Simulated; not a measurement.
# Timings for Rb3GaF6: PBEsol and r²SCAN

The system is a periodic cell of composition Rb3GaF6. A relaxation of cell and atoms at the r²SCAN+rVV10 level (10 atoms, 4×4×4 k mesh) needed 76 s, on 4 threads of an Arm Neoverse V2. Every run below took under five minutes.

Starting cell: 10 atoms, edges of 6.558, 6.558 and 6.836 Å, angles of 90.1°, 90.1° and 120°, 25.45 Å³ per atom. Relaxation of cell and atoms, run with an electronic-structure code. Settings: plane waves to 500 eV with PAW; a 4×4×4 k mesh; no spin polarisation. r²SCAN+rVV10 took 76 s on 4 threads of an Arm Neoverse V2. Result: relaxed volume 25.33 Å³/atom, gap 6.08 eV.

Starting cell: 10 atoms, space group C2, edges of 6.062, 6.062 and 6.063 Å, angles of 99.7°, 99.7° and 119.8°, 18.20 Å³ per atom. Relaxation of cell and atoms, computed with an electronic-structure code. Settings: plane waves to 420 eV with PAW; a 4×4×4 k mesh; no spin polarisation. PBEsol took 3.8 min on 4 threads of an Arm Neoverse V2. Result: relaxed volume 25.45 Å³/atom, gap 5.47 eV.

The r²SCAN+rVV10 run was launched with `dft run input.yaml --threads 4 --pin off --max-ram 4608MiB --backend cpu --events-out ev --progress --plain --runs-dir out`.

Times are wall-clock times, each measured once on a host shared with other jobs, which makes it rough. The times of the program are those of a development build of December 2026. Gaps are read on the k mesh, which can miss the band edges. The results hold for the settings shown, and need not be converged.
